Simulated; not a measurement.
GeSi2H: results and run times by method

GeSi2H has 4 atoms, and is taken here as neutral and with spin multiplicity 6, which need not be its ground state. A run at the CCSDT(Q)/cc-pVDZ level (68 basis functions) took 6.6 min, on 1 thread of an Intel Xeon at 2.5 GHz.

Neighbour distances: Ge–Si 2.34 Å, Si–Si 2.24 Å, Si–H 1.65 Å. Single points, computed with an electronic-structure code. Settings: cc-pVDZ (68 functions). Hardware for each run: 1 thread of an Intel Xeon at 2.5 GHz.

Method            Energy (hartree)  Correlation energy (hartree)  Wall time  Notes
BLYP              −2656.37464       –                             21 s       unrestricted
PBE               −2655.71730       –                             26 s       unrestricted
r²SCAN            −2656.25489       –                             98 s       unrestricted
HF                −2653.57455       –                             40 s       unrestricted
B3LYP             −2656.39223       –                             35 s       unrestricted
PBE0              −2655.81638       –                             35 s       unrestricted
ωB97M-V           −2656.14982       –                             2.1 min    unrestricted
PBE-QIDH          −2655.22801       –                             28 s       24 frozen orbitals; unrestricted
MP2               −2671.97493       −0.19738                      30 s       24 frozen orbitals; unrestricted; scalar-relativistic; also forces
RPA@PBE           −2653.94319       −0.41962                      40 s       24 frozen orbitals; unrestricted
SC-NEVPT2(13,11)  −2653.77512       –                             41 s       frozen core; restricted open-shell
CCSD(T)           −2653.82932       −0.25477                      1.9 min    24 frozen orbitals; unrestricted
CCSDT(Q)          −2653.83297       −0.25842                      6.6 min    24 frozen orbitals; unrestricted

No ratio to PBE is drawn for the higher levels, because of different settings or searches for a lower state. CCSDT(Q) lies 3.65 millihartree below CCSD(T). A busy host probably lengthened the run of HF.

The CCSDT(Q) run was launched with:
    dft run in.yaml --threads 1 --pin off --events-out ev --progress --plain --max-ram 2393MiB

Each time is the wall time of a single run on a shared host, where other jobs can slow it. The times of the program are those of a development build of December 2026. Unless noted, its times include a search for a lower state from other starts. The results hold for the settings shown, and need not be converged.
